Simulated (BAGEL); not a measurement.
# What HF and B3LYP cost for C2H4NO

C2H4NO has 8 atoms, and is taken here with a charge of −1 and with spin multiplicity 1. A run at the B3LYP/def2-SVPD level (115 basis functions) needed 9.0 s in BAGEL, on 1 thread of an Arm Neoverse V2. Every run below took under ten seconds.

Neighbour distances include: C–O 1.39 Å, C–N 1.21 Å, C–C 1.54 Å, O–H 0.96 Å. Single points, run with BAGEL 1.2.2. Settings: def2-SVPD (115 functions); density fitting with qzvpp-jkfit. Hardware for each run: 1 thread of an Arm Neoverse V2.

| Method | Energy (hartree) | HOMO–LUMO gap (eV) | Wall time |
| --- | --- | --- | --- |
| HF | −207.13793 | 7.81 | 1.3 s |
| B3LYP | −208.39453 | 2.36 | 9.0 s |
| PBE0 | −208.14904 | 2.80 | 8.4 s |

No ratio to HF is drawn for B3LYP or PBE0, because of a very short run. The highest filled level lies above zero in at least one run, where the extra charge is then held only by the finite basis.

The B3LYP run was launched with `BAGEL_NUM_THREADS=1 BAGEL input.json > input.out`.

Each time is the wall time of a single run on a host shared with other jobs, which makes it rough. The results hold for the settings shown, and need not be converged.
